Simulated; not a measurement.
# How long does CCSD(T) take for C2H5GaOS?

C2H5GaOS has 10 atoms, and is taken here as neutral and with spin multiplicity 1. A run at the CCSD(T)/def2-TZVPP level (253 basis functions) took 3.0 min, on 4 threads of an AMD EPYC 7B13 (Zen 3).

Neighbour distances include: Ga–S 2.30 Å, Ga–O 2.09 Å, C–S 1.80 Å, C–O 1.22 Å. Single points, run with an electronic-structure code. Hardware for each run: 4 threads of an AMD EPYC 7B13 (Zen 3).

| Method | Basis | Energy (hartree) | Correlation energy (hartree) | HOMO–LUMO gap (eV) | Dipole (D) | Wall time | Notes |
| --- | --- | --- | --- | --- | --- | --- | --- |
| LDA | def2-TZVPP (253 functions) | −2471.91477 | – | 1.81 | – | 1.5 s |  |
| revPBE-D4 | def2-TZVPP (253 functions) | −2477.34987 | – | 1.96 | – | 2.0 s |  |
| B97M-V | def2-TZVPP (253 functions) | −2477.09742 | – | 2.54 | – | 8.0 s |  |
| r²SCAN-D4 | def2-TZVPP (253 functions) | −2477.46546 | – | 2.34 | 4.47 | 4.4 s | also forces |
| CAM-B3LYP-D4 | def2-TZVPP (253 functions) | −2477.65044 | – | 6.70 | – | 3.7 s |  |
| HSE06-D4 | def2-TZVPP (253 functions) | −2477.00636 | – | 3.40 | – | 3.5 s |  |
| PBE0-D4 | def2-TZVPP (253 functions) | −2477.02287 | – | 4.19 | – | 3.3 s |  |
| B2PLYP | def2-TZVPP (253 functions) | −2476.96966 | – | – | – | 6.0 s | 17 frozen orbitals |
| MP2 | def2-QZVPP (480 functions) | −2475.70676 | −1.26222 | – | – | 32 s | 17 frozen orbitals |
| RPA@PBE | def2-TZVPP (253 functions) | −2475.84967 | −1.54784 | – | – | 5.5 s | 17 frozen orbitals |
| CCSD(T) | def2-TZVPP (253 functions) | −2475.42266 | −1.03651 | – | – | 3.0 min | 17 frozen orbitals |

With matching settings and hardware, B2PLYP/def2-TZVPP took about 4.0 times as long as LDA/def2-TZVPP, RPA@PBE/def2-TZVPP about 3.7 times and CCSD(T)/def2-TZVPP about 120 times. No ratio to LDA/def2-TZVPP is drawn for r²SCAN-D4/def2-TZVPP or MP2/def2-QZVPP, since the runs differ in settings.

The CCSD(T)/def2-TZVPP run was launched with `dft run in.yaml --threads 4 --pin off --events-out ev --progress --plain --max-ram 10444MiB`.

Times are wall-clock times, each measured once on a shared host, where other jobs can slow it. The times of the program are those of a development build of December 2026. Unless noted, its times include a search for a lower state from other starts. Results belong to these settings; their convergence is not shown here.
